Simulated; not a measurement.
# C2H6AlNOSi at 8 levels of theory: results, times and hardware

C2H6AlNOSi (SMILES OC1=NC[SiH]1[AlH2]) has 12 atoms, and is taken here as neutral and with spin multiplicity 1. A run at the CCSD(T)/def2-TZVPP level (292 basis functions) finished in 2.6 min, on 4 threads of an Intel Xeon Platinum 8488C (Sapphire Rapids).

Neighbour distances include: Al–Si 2.46 Å, Si–C 1.89 to 1.91 Å, C–O 1.33 Å, C–N 1.28 to 1.48 Å. Single points, computed with an electronic-structure code. Each run used 4 threads of an Intel Xeon Platinum 8488C (Sapphire Rapids).

| Method | Basis | Energy (hartree) | Correlation energy (hartree) | HOMO–LUMO gap (eV) | Dipole (D) | Wall time | Notes |
| --- | --- | --- | --- | --- | --- | --- | --- |
| PBE-D4 | def2-TZVPP (292 functions) | −741.24661 | – | 2.55 | 0.74 | 2.5 s | also forces |
| r²SCAN-D4 | def2-TZVPP (292 functions) | −741.59931 | – | 2.98 | 0.85 | 3.7 s | also forces |
| B3LYP-D4 | def2-TZVPP (292 functions) | −741.82743 | – | 4.08 | 1.11 | 4.8 s | also forces |
| PBE0-D4 | def2-TZVPP (292 functions) | −741.30136 | – | 4.48 | – | 3.1 s |  |
| ωB97X-V | def2-TZVPP (292 functions) | −741.61458 | – | 8.63 | – | 7.0 s |  |
| B2PLYP | def2-TZVPP (292 functions) | −741.36396 | – | – | – | 6.0 s | 14 frozen orbitals |
| MP2 | def2-QZVPP (548 functions) | −740.47907 | −1.01905 | – | – | 26 s | 14 frozen orbitals |
| CCSD(T) | def2-TZVPP (292 functions) | −740.47346 | −1.03866 | – | – | 2.6 min | 14 frozen orbitals |

On like hardware and at like settings, r²SCAN-D4/def2-TZVPP took about 1.5 times as long as PBE-D4/def2-TZVPP, and B3LYP-D4/def2-TZVPP about 1.9 times. No ratio to PBE-D4/def2-TZVPP is drawn for the other higher levels, since the runs differ in settings.

The CCSD(T)/def2-TZVPP run was launched with `dft run in.yaml --threads 4 --pin off --events-out ev --progress --plain --max-ram 10444MiB`.

Times are wall-clock times, each measured once on a shared host, where other jobs can slow it. The times of the program are those of a development build of December 2026. Unless noted, its times include a search for a lower state from other starts. The results hold for the settings shown, and need not be converged.
